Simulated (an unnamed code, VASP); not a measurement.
# Ca3Mg13O16 at 2 levels of theory: results, times and hardware

The system is a periodic cell of composition Ca3Mg13O16. A run at the HSE06 level (64 atoms, 1×1×1 k mesh) finished in 21 min in VASP, with 1 MPI rank on an Intel Xeon Platinum 8481C (Sapphire Rapids).

Cell: 64 atoms, space group Cm, edges of 8.673 Å, angles of 90°, 10.19 Å³ per atom. Single points with forces, stress and fields on a grid, computed with VASP 6.6.1. Settings: plane waves to 520 eV with PAW (Ca_sv, Mg, O); no spin polarisation.

| Method | k mesh | Gap (eV) | Pressure (GPa) | Largest force (eV/Å) | Wall time | Hardware | Notes |
| --- | --- | --- | --- | --- | --- | --- | --- |
| PBEsol | 1×1×1 shifted | 6.28 | −0.1 | 0.082 | 16 min | 1 MPI rank, AMD EPYC 7R13 (Zen 3) |  |
| HSE06 | 1×1×1 | 6.04 | −0.3 | 0.183 | 21 min | 1 MPI rank, Intel Xeon Platinum 8481C (Sapphire Rapids) | PRECFOCK = Fast |

No cost ratio is given, since the runs differ in hardware and settings. The time of HSE06 includes a first step with PBE, which took 5.8 min.

The cell is the same as above. Single point with forces, populations and analysis of states, computed with the unnamed code. Settings: plane waves to 420 eV with PAW; a 1×1×1 k mesh; no spin polarisation. HSE06 result: gap 6.08 eV, largest force 0.102 eV/Å.

Each step of the HSE06 (VASP) run was launched with `mpirun -np 1 vasp_gam > vasp.out`.

Times are wall-clock times, each measured once on a shared host, where other jobs can slow it. Gaps are read on the k mesh, which can miss the band edges. The 1×1×1 mesh is coarse, and a denser one would cost more. The results hold for the settings shown, and need not be converged.
